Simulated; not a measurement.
# What r²SCAN and HSE06 cost for Mg8Zn12O20

The system is an interface cell of composition Mg8Zn12O20. A run at the HSE06 level (40 atoms, 3×4×1 k mesh) finished in 35 s, on one NVIDIA H100 GPU and 4 threads of an AMD EPYC 7R13 (Zen 3).

Cell: 40 atoms, edges of 5.215, 3.230 and 28.124 Å, angles of 90°. Single points with forces, populations and analysis of states, run with an electronic-structure code. Settings: a 3×4×1 k mesh; no spin polarisation. Hardware for each run: one NVIDIA H100 GPU and 4 threads of an AMD EPYC 7R13 (Zen 3).

| Method | Basis | Gap (eV) | Largest force (eV/Å) | Wall time |
| --- | --- | --- | --- | --- |
| r²SCAN | PAW, 500 eV | 1.54 | 0.102 | 4.8 s |
| HSE06 | PAW, 420 eV | 2.82 | 0.164 | 35 s |

No cost ratio is given, since the runs differ in settings.

The HSE06 run was launched with `dft run in.yaml --threads 4 --pin off --max-ram 42750MiB --runs-dir r --events-out ev --progress --plain --backend cuda --devices 0, --max-vram 37GiB`.

Each time is the wall time of a single run on a shared host, where other jobs can slow it. Other jobs may have used the GPU too. The program was a development build of December 2026, and later builds may differ in speed. Gaps lie between the cell's highest filled and lowest empty level on the k mesh. Results belong to these settings; their convergence is not shown here.
